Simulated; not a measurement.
# What PBE and CCSD(T) cost for CH7AlO3

CH7AlO3 has 12 atoms, and is taken here as neutral and with spin multiplicity 1. A run at the CCSD(T)/def2-TZVPP level (264 basis functions) took 32 s, on 8 threads of an AMD EPYC 9R45 (Zen 5).

Neighbour distances include: Al–O 1.70 to 1.84 Å, Al–C 2.10 Å, Al–H 1.79 Å, O–H 0.95 to 1.21 Å. The geometry comes from a search for a transition state. Single points, run with an electronic-structure code. Hardware for each run: 8 threads of an AMD EPYC 9R45 (Zen 5).

| Method | Basis | Energy (hartree) | Correlation energy (hartree) | HOMO–LUMO gap (eV) | Wall time | Notes |
| --- | --- | --- | --- | --- | --- | --- |
| LDA | def2-TZVPP (264 functions) | −507.61832 | – | – | 0.40 s |  |
| PBE-D4 | def2-TZVPP (264 functions) | −510.24876 | – | – | 0.55 s |  |
| B97M-V | def2-TZVPP (264 functions) | −510.54660 | – | – | 1.8 s |  |
| r²SCAN-D4 | def2-TZVPP (264 functions) | −510.52347 | – | – | 0.95 s |  |
| HF | STO-3G (36 functions) | −502.02765 | – | – | 0.10 s |  |
| B3LYP-D4 | def2-TZVPP (264 functions) | −510.71996 | – | – | 0.70 s |  |
| PBE0-D4 | def2-TZVPP (264 functions) | −510.27601 | – | 8.33 | 0.75 s |  |
| ωB97M-V | def2-TZVPP (264 functions) | −510.56436 | – | – | 1.8 s |  |
| B2PLYP | def2-TZVPP (264 functions) | −510.37908 | – | – | 1.3 s | 9 frozen orbitals |
| MP2 | def2-QZVPP (508 functions) | −509.81567 | −1.10637 | – | 4.7 s | 9 frozen orbitals |
| RPA@PBE | def2-TZVPP (264 functions) | −510.23323 | −1.60250 | – | 1.7 s | 9 frozen orbitals |
| CCSD(T) | def2-TZVPP (264 functions) | −509.77455 | −1.08634 | – | 32 s | 9 frozen orbitals |

On like hardware and at like settings, B2PLYP/def2-TZVPP took about 0.74 times as long as B97M-V/def2-TZVPP, RPA@PBE/def2-TZVPP about as long and CCSD(T)/def2-TZVPP about 18 times. A ratio under one can come from fewer iterations or a quieter host. No ratio to B97M-V/def2-TZVPP is drawn for B3LYP-D4/def2-TZVPP, PBE0-D4/def2-TZVPP or MP2/def2-QZVPP, because of different settings or a very short run.

The CCSD(T)/def2-TZVPP run was launched with `dft run in.yaml --threads 8 --pin off --events-out ev --progress --plain --max-ram 19148MiB`.

Each time is the wall time of a single run on a shared host, where other jobs can slow it. The times of the program are those of a development build of December 2026. Unless noted, its times include a search for a lower state from other starts. Results belong to these settings; their convergence is not shown here.
